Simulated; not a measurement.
# Timings for CH7AlGeSi: PBE and PBE0

CH7AlGeSi (SMILES [CH2]1[AlH][GeH2][SiH2]1) has 11 atoms, and is taken here as neutral and with spin multiplicity 1. A geometry optimisation at the PBE0-D4/def2-TZVP level (195 basis functions) needed 37 s, on 4 threads of an Arm Neoverse V1. Every run below took under a minute.

Neighbour distances at the start include: Ge–Si 2.43 Å, Al–Ge 2.49 Å, Si–C 1.91 Å, Al–C 1.99 Å. Geometry optimisation, run with an electronic-structure code. Settings: def2-TZVP (195 functions). PBE0-D4 took 37 s on 4 threads of an Arm Neoverse V1. Result: energy −2650.72327 hartree, dipole 1.16 D.

Neighbour distances at the start include: Ge–Si 2.23 Å, Al–Ge 2.45 Å, Si–C 1.81 Å, Al–C 1.98 Å. Geometry optimisation, run with an electronic-structure code. Settings: def2-SVP (117 functions). PBE-D4 took 25 s on 4 threads of an Arm Neoverse V1. Result: energy −2650.11108 hartree, dipole 1.13 D.

Times are wall-clock times, each measured once on a host shared with other jobs, which makes it rough. The times of the program are those of a development build of December 2026. Unless noted, its times include a search for a lower state from other starts. The results hold for the settings shown, and need not be converged.
